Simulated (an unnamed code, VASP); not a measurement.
How long does r²SCAN take for Ti2W?

The system is a crystal of composition Ti2W. A relaxation of cell and atoms at the r²SCAN level (3 atoms, 8×8×8 k mesh) finished in 96 s in the unnamed code, on 1 thread of an Intel Xeon Platinum 8375C (Ice Lake).

Starting cell: 3 atoms, space group I4/mmm, edges of 5.271 Å, angles of 138.3°, 138.3° and 60.4°, 21.34 Å³ per atom. Relaxation of cell and atoms, run with the unnamed code. Settings: plane waves to 500 eV with PAW; an 8×8×8 k mesh; no spin polarisation. r²SCAN took 96 s on 1 thread of an Intel Xeon Platinum 8375C (Ice Lake). Result: relaxed volume 16.54 Å³/atom, no gap.

Another cell: 3 atoms, space group I4/mmm, edges of 5.313 Å, angles of 144.6°, 144.6° and 50.9°, 16.69 Å³ per atom. Single point with forces and stress, run with VASP 6.6.1. Settings: plane waves to 520 eV with PAW (Ti_sv, W_sv); a 20×20×20 k mesh; no spin polarisation; PBE with 1 MPI rank on an Intel Xeon (Emerald Rapids). Result: no gap, pressure −0.2 GPa, largest force 0.017 eV/Å.

The r²SCAN run was launched with:
    dft run input.yaml --threads 1 --pin off --max-ram 2560MiB --backend cpu --events-out ev --progress --plain --runs-dir out

Each time is the wall time of a single run on a shared host, where other jobs can slow it. The unnamed code was a development build of December 2026, and later builds may differ in speed. Results belong to these settings; their convergence is not shown here.
